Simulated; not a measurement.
How long does CCSD(T) take for C5H5NO?

C5H5NO (SMILES N#CC1=C(O)CC1) has 12 atoms, and is taken here as neutral and with spin multiplicity 1. A run at the CCSD(T)/def2-SVP level (123 basis functions) needed 48 s, on 2 threads of an Intel Xeon at 2.5 GHz (Skylake/Cascade Lake). Every run below took under a minute.

Neighbour distances include: C–O 1.33 Å, C–N 1.16 Å, C–C 1.36 to 1.57 Å, O–H 0.97 Å. Single points, run with an electronic-structure code. Each run used 2 threads of an Intel Xeon at 2.5 GHz (Skylake/Cascade Lake).

Method   Basis                       Energy (hartree)  Correlation energy (hartree)  Wall time  Notes
MP2      def2-TZVPP (287 functions)  −322.84022        −1.21538                      34 s       7 frozen orbitals
CCSD(T)  def2-SVP (123 functions)    −322.32498        −1.06977                      48 s       7 frozen orbitals

No ratio is drawn from the two times, since the runs differ in settings.

Another geometry was used too. Neighbour distances include: C–O 1.34 Å, C–N 1.15 Å, C–C 1.35 to 1.55 Å, O–H 0.96 Å. Single point, run with an electronic-structure code. Settings: def2-SVP (123 functions); no search from other starts. r²SCAN-D4 took 4.8 s on 2 threads of an Intel Xeon at 2.5 GHz (Skylake/Cascade Lake). Result: energy −323.02638 hartree, HOMO–LUMO gap 4.61 eV.

The CCSD(T)/def2-SVP run was launched with:
    dft run input.yaml --threads 2 --pin off --max-ram 5220MiB --events-out events.jsonl --progress --plain --runs-dir runs

Times are wall-clock times, each measured once on a shared host, where other jobs can slow it. The program was a development build of December 2026, and later builds may differ in speed. Unless noted, its times include a search for a lower state from other starts. Results belong to these settings; their convergence is not shown here.
